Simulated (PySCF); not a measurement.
# C4H9OP: results and run times by method

C4H9OP (SMILES O=[PH]1CCCC1) has 15 atoms, and is taken here as neutral and with spin multiplicity 1. A TDDFT calculation at the PBE0/def2-SVPD level (199 basis functions) took 52 s in PySCF, on 1 thread of an Arm Neoverse N1. Every run below took under five minutes.

Neighbour distances include: P–O 1.46 Å, C–P 1.84 Å, C–C 1.52 to 1.53 Å, P–H 1.40 Å. TDDFT calculations with polarisability and fields on a grid, run with PySCF 2.14.0 (with in-house routines). Settings: density fitting. Each one ran with 1 thread of an Arm Neoverse N1.
- BLYP (aug-cc-pVDZ, 223 functions; 1 singlet): 68 s; lowest singlet excitation 5.10 eV, HOMO–LUMO gap 5.09 eV
- PBE0 (def2-SVPD, 199 functions; 6 singlets and 2 triplets): 52 s; lowest singlet excitation 6.79 eV, HOMO–LUMO gap 7.93 eV

No ratio is drawn from the two times, since the runs differ in settings.

Each time is the wall time of a single run on a host shared with other jobs, which makes it rough. The results hold for the settings shown, and need not be converged.
